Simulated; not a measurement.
# The cost of calculations on GaC52

The system is a supercell of composition GaC52 with a charge of −2 per cell. A run at the HSE06 level (53 atoms, 1×1×1 shifted k mesh) took 86 s, on one NVIDIA H100 GPU and 2 threads of an AMD EPYC 7R13 (Zen 3), building on an earlier run. Every run below took under five minutes.

Cell: 53 atoms, edges of 7.577 Å, angles of 60°, 5.80 Å³ per atom. Single points with forces, computed with an electronic-structure code. Settings: spin-polarised; total moment held. Hardware for each run: one NVIDIA H100 GPU and 2 threads of an AMD EPYC 7R13 (Zen 3).

| Method | Basis | k mesh | Gap (eV) | Largest force (eV/Å) | Net moment (μB) | Wall time | Notes |
| --- | --- | --- | --- | --- | --- | --- | --- |
| r²SCAN | PAW (an earlier set), 500 eV | 2×2×2 shifted | none | 0.176 | 1.00 | 12 s |  |
| HSE06 | PAW (an earlier set), 420 eV | 1×1×1 shifted | – | 0.656 | – | 86 s | started from an earlier run; also populations, field gradients and analysis of states |

No ratio is drawn from the two times, since the runs differ in settings. At one k point in this cell, the results of HSE06 may be off.

Each time is the wall time of a single run on a shared host, where other jobs can slow it. Other jobs may have used the GPU too. The program was a development build of December 2026, and later builds may differ in speed. With spin, its times can include a search for a lower state. The 1×1×1 and 2×2×2 meshes are coarse, and a denser one would cost more. The results hold for the settings shown, and need not be converged.
